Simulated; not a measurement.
# How long does r²SCAN take for OsZn?

The system is a crystal of composition OsZn. A run at the r²SCAN level (2 atoms, 14×14×8 k mesh) finished in 35 s, on 1 thread of an Intel Xeon Platinum 8559C (Emerald Rapids).

Cell: 2 atoms, space group P-6m2, edges of 2.758, 2.758 and 4.322 Å, angles of 90°, 90° and 120°, 14.24 Å³ per atom. Single points with forces and stress, computed with an electronic-structure code.

| Method | Basis | k mesh | Gap (eV) | Pressure (GPa) | Wall time | Hardware | Notes |
| --- | --- | --- | --- | --- | --- | --- | --- |
| PBE | PAW, 420 eV | 11×11×6 | none | −1.0 | 1.7 s | 2 threads, Arm Neoverse V2 | no spin polarisation |
| r²SCAN | PAW with unfrozen cores, 280 eV | 14×14×8 | none | −6.9 | 35 s | 1 thread, Intel Xeon Platinum 8559C (Emerald Rapids) | spin-polarised; total moment held |
| HF | PAW, 420 eV | 6×6×3 | 3.93 | 0.2 | 24 s | 2 threads, Intel Xeon Platinum 8259CL (Cascade Lake) | no spin polarisation; also field gradients |

No ratio to PBE is drawn for r²SCAN, since the runs differ in hardware and settings.

The r²SCAN run was launched with `dft run input.yaml --threads 1 --pin off --max-ram 3072MiB --backend cpu --events-out ev --progress --plain --runs-dir out`.

Each time is the wall time of a single run on a shared host, where other jobs can slow it. The times of the program are those of a development build of December 2026. Gaps are read on the k mesh, which can miss the band edges. The results hold for the settings shown, and need not be converged.
